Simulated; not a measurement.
# What r²SCAN and PBE0 cost for AlH3SeO

AlH3SeO (SMILES [OH][AlH][SeH]) has 6 atoms, and is taken here as neutral and with spin multiplicity 3, which need not be its ground state. A run at the PBE0/def2-TZVPD level (167 basis functions) took 67 s, on 2 threads of an Intel Xeon at 2.5 GHz (Skylake/Cascade Lake). Every run below took under five minutes.

Neighbour distances include: Al–Se 2.32 Å, Al–O 1.69 Å, Se–H 1.47 Å, Al–H 1.57 Å. Single point, run with an electronic-structure code. Settings: def2-TZVPD (167 functions); unrestricted. PBE0 took 67 s on 2 threads of an Intel Xeon at 2.5 GHz (Skylake/Cascade Lake). Result: energy −2720.48204 hartree.

Another geometry was used too. Neighbour distances include: Al–Se 2.31 Å, Al–O 1.64 Å, Se–H 1.44 Å, Al–H 1.52 Å. Single point, computed with an electronic-structure code. Settings: def2-SVP (79 functions); unrestricted; no search from other starts. r²SCAN-D4 took 6.6 s on 2 threads of an Intel Xeon at 2.5 GHz (Skylake/Cascade Lake). Result: energy −2720.40332 hartree.

The PBE0/def2-TZVPD run was launched with `dft run input.yaml --threads 2 --pin off --max-ram 4350MiB --events-out events.jsonl --progress --plain --runs-dir runs`.

Each time is the wall time of a single run on a host shared with other jobs, which makes it rough. The program was a development build of December 2026, and later builds may differ in speed. Unless noted, its times include a search for a lower state from other starts. The results hold for the settings shown, and need not be converged.
